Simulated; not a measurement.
# How long does CCSD(T) take for CH3STe?

CH3STe has 6 atoms, and is taken here with a charge of +1 and with spin multiplicity 1. A run at the CCSD(T)/def2-TZVPP level (165 basis functions) took 68 s, on 2 threads of an Arm Neoverse V1.

Neighbour distances include: C–Te 2.06 Å, C–S 1.71 Å, Te–H 1.95 Å, S–H 1.35 Å. Single points, computed with an electronic-structure code. Settings: def2-TZVPP (165 functions); core potential. Hardware for each run: 2 threads of an Arm Neoverse V1.

| Method | Energy (hartree) | Correlation energy (hartree) | HOMO–LUMO gap (eV) | Wall time | Notes |
| --- | --- | --- | --- | --- | --- |
| PBE-D4 | −705.57639 | – | – | 2.4 s |  |
| r²SCAN-D4 | −705.84757 | – | – | 5.5 s |  |
| B3LYP-D4 | −705.90907 | – | – | 3.7 s |  |
| PBE0-D4 | −705.61886 | – | 2.31 | 3.9 s |  |
| ωB97M-V | −705.71316 | – | – | 12 s |  |
| CCSD(T) | −704.64969 | −0.83499 | – | 68 s | 10 frozen orbitals |

With matching settings and hardware, r²SCAN-D4 took about 2.3 times as long as PBE-D4, ωB97M-V about 5.0 times and CCSD(T) about 28 times.

The CCSD(T) run was launched with `dft run in.yaml --threads 2 --pin off --events-out ev --progress --plain --max-ram 4352MiB`.

Each time is the wall time of a single run on a host shared with other jobs, which makes it rough. The times of the program are those of a development build of December 2026. Unless noted, its times include a search for a lower state from other starts. Results belong to these settings; their convergence is not shown here.
